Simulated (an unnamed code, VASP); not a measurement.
How long does r²SCAN take for MgBi2Se4?

The system is a crystal of composition MgBi2Se4. A relaxation of cell and atoms at the r²SCAN+rVV10 level (7 atoms, 4×6×4 k mesh) finished in 77 s in the unnamed code, on 4 threads of an Arm Neoverse V2.

Starting cell: 7 atoms, space group P2/m, edges of 7.018, 4.096 and 6.795 Å, angles of 90°, 108.4° and 90°, 26.49 Å³ per atom. Relaxation of cell and atoms, run with the unnamed code. Settings: plane waves to 500 eV with PAW; a 4×6×4 k mesh; no spin polarisation. r²SCAN+rVV10 took 77 s on 4 threads of an Arm Neoverse V2. Result: relaxed volume 26.79 Å³/atom, gap 0.70 eV.

The cell is the same as at the start above. Single point with forces, stress and fields on a grid, run with VASP 6.6.1. Settings: plane waves to 600 eV with PAW (Bi_d, Mg, Se); a 4×6×4 k mesh; no spin polarisation; PBEsol. Result: gap 0.32 eV, pressure 0.0 GPa, largest force 0.020 eV/Å.

The r²SCAN+rVV10 run was launched with:
    dft run input.yaml --threads 4 --pin off --max-ram 4608MiB --backend cpu --events-out ev --progress --plain --runs-dir out

Each time is the wall time of a single run on a shared host, where other jobs can slow it. The unnamed code was a development build of December 2026, and later builds may differ in speed. Gaps are read on the k mesh, which can miss the band edges. Results belong to these settings; their convergence is not shown here.
